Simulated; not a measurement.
# What PBE and r²SCAN cost for C6H12N2Pt

C6H12N2Pt has 21 atoms, and is taken here with a charge of −1 and with spin multiplicity 2. A run at the r²SCAN-D4/def2-TZVPD level (447 basis functions) took 3.1 min, on 4 threads of an Arm Neoverse V2, building on an earlier run. Every run below took under five minutes.

Neighbour distances: Pt–C 1.93 to 2.14 Å, C–N 1.17 to 1.40 Å, C–H 1.10 Å. Single points, run with an electronic-structure code. Settings: def2-TZVPD (447 functions); unrestricted; no search from other starts; core potential. Each one ran with 4 threads of an Arm Neoverse V2.

| Method | Energy (hartree) | Wall time | Notes |
| --- | --- | --- | --- |
| PBE-D4 | −464.43839 | 56 s |  |
| r²SCAN-D4 | −464.66834 | 3.1 min | started from an earlier run |

No cost ratio is given, since the runs differ in settings. The highest filled level lies above zero in at least one run, where the extra charge is then held only by the finite basis.

The r²SCAN-D4 run was launched with `dft run in.yaml --threads 4 --pin off --events-out ev --progress --plain --max-ram 8704MiB`.

Each time is the wall time of a single run on a host shared with other jobs, which makes it rough. The program was a development build of December 2026, and later builds may differ in speed. The results hold for the settings shown, and need not be converged.
